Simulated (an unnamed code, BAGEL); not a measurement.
# C2H4AlNO at 4 levels of theory: results, times and hardware

C2H4AlNO (SMILES [CH3][AlH][N]=C=O) has 9 atoms, and is taken here as neutral and with spin multiplicity 1. A run at the B3LYP/6-31G* level (82 basis functions) needed 9.6 s in BAGEL, on 1 thread of an Arm Neoverse V1. Every run below took under a minute.

Neighbour distances include: Al–N 1.78 Å, Al–C 1.94 Å, C–O 1.17 Å, C–N 1.19 Å. Single points, computed with BAGEL 1.2.2. Settings: 6-31G* (82 functions); density fitting with qzvpp-jkfit. Each one ran with 1 thread of an Arm Neoverse V1.
- HF: 1.9 s; energy −449.34590 hartree, HOMO–LUMO gap 12.64 eV, dipole 2.81 D
- B3LYP: 9.6 s; energy −451.08139 hartree, HOMO–LUMO gap 6.24 eV, dipole 2.51 D
- PBE0: 9.6 s; energy −450.70688 hartree, HOMO–LUMO gap 6.70 eV, dipole 2.57 D

No ratio to HF is drawn for B3LYP or PBE0, because of a very short run.

Neighbour distances at the start include: Al–N 1.89 Å, Al–C 1.96 Å, C–O 1.25 Å, C–N 1.27 Å. Geometry optimisation, run with the unnamed code. Settings: STO-3G (33 functions); no search from other starts. PBE took 30 s on 1 thread of an Arm Neoverse N1. Result: energy −445.06618 hartree, dipole 2.32 D.

The B3LYP/6-31G* run was launched with `BAGEL_NUM_THREADS=1 BAGEL calc.json > calc.out`.

Times are wall-clock times, each measured once on a shared host, where other jobs can slow it. The unnamed code was a development build of December 2026, and later builds may differ in speed. Results belong to these settings; their convergence is not shown here.
